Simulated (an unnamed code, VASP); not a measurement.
What r²SCAN and HSE06 cost for BeH2

The system is a crystal of composition BeH2. A run at the HSE06 level (18 atoms, 2×2×2 k mesh) needed 46 s in the unnamed code, on 6 threads of an Intel Xeon Platinum 8559C (Emerald Rapids).

Cell: 18 atoms, space group Ibam, edges of 6.264 Å, angles of 140.5°, 88.4° and 104.9°, 8.07 Å³ per atom. Single points with forces, stress, DOS, Bader charges, populations and fields on a grid, run with the unnamed code. Settings: a 2×2×2 k mesh; no spin polarisation. Hardware for each run: 6 threads of an Intel Xeon Platinum 8559C (Emerald Rapids).

Method  Basis                         Gap (eV)  Pressure (GPa)  Largest force (eV/Å)  Wall time  Notes
r²SCAN  PAW (an earlier set), 500 eV  6.03      0.0             0.004                 35 s       also bands on a path
HSE06   PAW (an earlier set), 420 eV  6.79      0.0             0.037                 46 s       also bands on a path
PBE0    PAW (an earlier set), 420 eV  7.55      0.0             0.035                 36 s

No ratio to r²SCAN is drawn for HSE06 or PBE0, since the runs differ in settings.

Starting cell: 18 atoms, space group Ibam, edges of 6.308 Å, angles of 141.5°, 87.9° and 104.7°, 8.09 Å³ per atom. Relaxation of cell and atoms, run with VASP 6.6.1. Settings: plane waves to 660 eV with PAW (Be, H); a 2×2×2 k mesh; no spin polarisation; r²SCAN. Result: relaxed volume 8.09 Å³/atom, gap 6.02 eV.

The HSE06 run was launched with:
    dft run input.yaml --threads 6 --pin off --max-ram 14336MiB --backend cpu --events-out ev --progress --plain --runs-dir out

Times are wall-clock times, each measured once on a host shared with other jobs, which makes it rough. The unnamed code was a development build of December 2026, and later builds may differ in speed. Gaps are read on the k mesh, which can miss the band edges. The 2×2×2 mesh is coarse, and a denser one would cost more. The results hold for the settings shown, and need not be converged.
